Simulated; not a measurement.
# Timings for VAl: PBE and r²SCAN

The system is a crystal of composition VAl. A relaxation of cell and atoms at the r²SCAN level (2 atoms, 20×20×14 k mesh) needed 2.3 min, on 1 thread of an Arm Neoverse V1.

Starting cell: 2 atoms, space group Cmmm, edges of 2.637, 2.637 and 4.054 Å, angles of 90°, 90° and 95.8°, 14.02 Å³ per atom. Relaxations of cell and atoms, computed with an electronic-structure code. Settings: a 20×20×14 k mesh; no spin polarisation. Hardware for each run: 1 thread of an Arm Neoverse V1.

| Method | Basis | Relaxed volume (Å³/atom) | Gap (eV) | Wall time |
| --- | --- | --- | --- | --- |
| PBE | PAW, 420 eV | 14.25 | none | 72 s |
| r²SCAN | PAW, 500 eV | 14.03 | none | 2.3 min |

No cost ratio is given, since the runs differ in settings.

The r²SCAN run was launched with `dft run input.yaml --threads 1 --pin off --max-ram 2560MiB --backend cpu --events-out ev --progress --plain --runs-dir out`.

Each time is the wall time of a single run on a host shared with other jobs, which makes it rough. The program was a development build of December 2026, and later builds may differ in speed. The results hold for the settings shown, and need not be converged.
